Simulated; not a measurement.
# Timings for Cu31BO16: PBEsol and HSE06

The system is a supercell of composition Cu31BO16 with a charge of +1 per cell. A run at the HSE06 level (48 atoms, 1×1×1 shifted k mesh) finished in 29 s, on one NVIDIA GB200 GPU and 8 threads of an Arm Neoverse V2. Every run below took under a minute.

Cell: 48 atoms, edges of 8.445 Å, angles of 90°, 12.55 Å³ per atom. Single point with forces, populations and analysis of states, computed with an electronic-structure code. Settings: plane waves to 420 eV with PAW; a 1×1×1 shifted k mesh; spin-polarised; symmetry off. HSE06 took 29 s on one NVIDIA GB200 GPU and 8 threads of an Arm Neoverse V2. Result: gap 1.59 eV, largest force 0.615 eV/Å, net moment 1.00 μB.

At one k point in this cell, the results of HSE06 may be off. The forces show that the atoms are well away from equilibrium.

Starting cell: 48 atoms, edges of 8.445 Å, angles of 90°, 12.55 Å³ per atom. Its atoms' positions may differ from those above. Relaxation of the atoms, computed with an electronic-structure code. Further output: populations. Settings: plane waves to 420 eV with PAW; a 1×1×1 shifted k mesh; spin-polarised; symmetry off. PBEsol took 9.5 s on one NVIDIA GB200 GPU and 8 threads of an Arm Neoverse V2. Result: gap 0.22 eV, net moment 1.00 μB.

The HSE06 run was launched with `dft run in.yaml --threads 8 --pin off --max-ram 118750MiB --runs-dir r --events-out ev --progress --plain --backend cuda --devices 0, --max-vram 170GiB`.

Each time is the wall time of a single run on a host shared with other jobs, which makes it rough. Other jobs may have used the GPU too. The times of the program are those of a development build of December 2026. With spin, its times can include a search for a lower state. Gaps lie between the cell's highest filled and lowest empty level on the k mesh. The 1×1×1 mesh is coarse, and a denser one would cost more. Results belong to these settings; their convergence is not shown here.
